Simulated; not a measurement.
# What PBE and HSE06 cost for Si11HO24

The system is a supercell of composition Si11HO24 with a charge of −1 per cell. A run at the HSE06 level (36 atoms, 1×1×1 shifted k mesh) finished in 15 s, on 8 threads of an Intel Xeon 6975P-C (Granite Rapids), building on an earlier run.

Cell: 36 atoms, edges of 7.454, 7.454 and 10.042 Å, angles of 70.3°, 70.3° and 71.4°, 13.36 Å³ per atom. Single points with forces, computed with an electronic-structure code. Settings: a 1×1×1 shifted k mesh; no spin polarisation. Each run used 8 threads of an Intel Xeon 6975P-C (Granite Rapids).

| Method | Basis | Gap (eV) | Largest force (eV/Å) | Wall time | Notes |
| --- | --- | --- | --- | --- | --- |
| PBE | PAW (an earlier set), 550 eV | 2.62 | 0.022 | 2.2 s |  |
| r²SCAN | PAW (an earlier set), 500 eV | 3.19 | 0.550 | 3.4 s |  |
| HSE06 | PAW (an earlier set), 420 eV | 4.74 | 1.044 | 15 s | started from an earlier run; also populations and analysis of states |

No ratio to PBE is drawn for r²SCAN or HSE06, since the runs differ in settings.

The HSE06 run was launched with `dft run input.yaml --threads 8 --pin off --max-ram 19783MiB --backend cpu --events-out ev --progress --plain --runs-dir out`.

Each time is the wall time of a single run on a host shared with other jobs, which makes it rough. The program was a development build of December 2026, and later builds may differ in speed. Gaps lie between the cell's highest filled and lowest empty level on the k mesh. The 1×1×1 mesh is coarse, and a denser one would cost more. Results belong to these settings; their convergence is not shown here.
